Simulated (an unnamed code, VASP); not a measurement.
# The cost of calculations on SiS2

The system is a crystal of composition SiS2. A run at the r²SCAN level (12 atoms, 5×4×5 k mesh) took 16 min in VASP, with 1 MPI rank on an Intel Xeon 6975P-C (Granite Rapids).

Cell: 12 atoms, space group P2_1/c, edges of 6.424, 7.947 and 5.880 Å, angles of 90°, 104.1° and 90°, 24.26 Å³ per atom. Single points with forces, stress and field gradients, run with VASP 6.6.1. Settings: plane waves to 520 eV with PAW (S, Si); a 5×4×5 k mesh; no spin polarisation. Each one ran with 1 MPI rank on an Intel Xeon 6975P-C (Granite Rapids).

| Method | Gap (eV) | Pressure (GPa) | Largest force (eV/Å) | Wall time |
| --- | --- | --- | --- | --- |
| PBE | 3.28 | 1.8 | 0.286 | 7.5 min |
| r²SCAN | 3.66 | 0.0 | 0.017 | 16 min |

No cost ratio is given, since the runs differ in settings. From PBE to r²SCAN the gap goes from 3.28 to 3.66 eV. The time of r²SCAN includes a first step with PBE, which took 3.4 min.

Starting cell: 12 atoms, space group P2_1/c, edges of 6.353, 7.919 and 5.811 Å, angles of 90°, 103.3° and 90°, 23.71 Å³ per atom. Relaxation of cell and atoms, run with the unnamed code. Settings: plane waves to 500 eV with PAW; a 4×4×4 k mesh; no spin polarisation; r²SCAN+rVV10. Result: relaxed volume 22.87 Å³/atom, gap 3.41 eV.

Each step of the r²SCAN run was launched with `mpirun -np 1 vasp_std > vasp.out`.

Each time is the wall time of a single run on a shared host, where other jobs can slow it. Gaps are read on the k mesh, which can miss the band edges. Results belong to these settings; their convergence is not shown here.
